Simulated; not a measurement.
# What r²SCAN and PBE0 cost for C2H8GeO

C2H8GeO (SMILES [CH3][GeH]([CH3])[OH]) has 12 atoms, and is taken here as neutral and with spin multiplicity 3, which need not be its ground state. A run at the PBE0/def2-TZVPD level (240 basis functions) needed 37 s, on 2 threads of an AMD EPYC 7R43 (Zen 3). Every run below took under a minute.

Neighbour distances include: Ge–O 1.80 Å, Ge–C 1.95 to 1.96 Å, Ge–H 1.55 Å, O–H 0.97 Å. Single point, computed with an electronic-structure code. Settings: def2-TZVPD (240 functions); unrestricted. PBE0 took 37 s on 2 threads of an AMD EPYC 7R43 (Zen 3). Result: energy −2232.67983 hartree.

Another geometry was used too. Neighbour distances include: Ge–O 1.76 Å, Ge–C 1.97 to 1.98 Å, Ge–H 1.53 Å, O–H 0.95 Å. Single point, computed with an electronic-structure code. Settings: def2-SVP (114 functions); unrestricted; no search from other starts. r²SCAN-D4 took 6.0 s on 2 threads of an AMD EPYC 7R43 (Zen 3). Result: energy −2232.55837 hartree.

The PBE0/def2-TZVPD run was launched with `dft run input.yaml --threads 2 --pin off --max-ram 4350MiB --events-out events.jsonl --progress --plain --runs-dir runs`.

Times are wall-clock times, each measured once on a shared host, where other jobs can slow it. The times of the program are those of a development build of December 2026. Unless noted, its times include a search for a lower state from other starts. The results hold for the settings shown, and need not be converged.
